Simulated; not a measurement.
# The cost of calculations on TiO2

The system is a crystal of composition TiO2. A run at the PBE0 level (12 atoms, 2×6×4 k mesh) took 2.1 min, on 4 threads of an Arm Neoverse V2.

Starting cell: 12 atoms, space group Pnma, edges of 9.459, 2.958 and 4.902 Å, angles of 90°, 11.43 Å³ per atom. Relaxations of cell and atoms, run with an electronic-structure code. Settings: a 4×8×6 k mesh; no spin polarisation. Each one ran with 2 threads of an Arm Neoverse V2.

| Method | Basis | Relaxed volume (Å³/atom) | Gap (eV) | Wall time | Notes |
| --- | --- | --- | --- | --- | --- |
| PBE | PAW, 420 eV | 11.73 | 2.57 | 3.6 min | also fields on a grid |
| r²SCAN | PAW, 500 eV | 11.33 | 2.96 | 5.8 min |  |

No ratio is drawn from the two times, since the runs differ in settings.

Another cell: 12 atoms, space group Pnma, edges of 9.402, 2.960 and 4.889 Å, angles of 90°, 11.34 Å³ per atom. Single point with forces, stress, DOS, Bader charges, populations and fields on a grid, computed with an electronic-structure code. Settings: plane waves to 420 eV with PAW (an earlier set); a 2×6×4 k mesh; no spin polarisation. PBE0 took 2.1 min on 4 threads of an Arm Neoverse V2. Result: gap 4.96 eV, pressure −2.7 GPa, largest force 0.323 eV/Å.

The PBE0 run was launched with `dft run input.yaml --threads 4 --pin off --max-ram 10240MiB --backend cpu --events-out ev --progress --plain --runs-dir out`.

Times are wall-clock times, each measured once on a host shared with other jobs, which makes it rough. The times of the program are those of a development build of December 2026. Gaps are read on the k mesh, which can miss the band edges. Results belong to these settings; their convergence is not shown here.
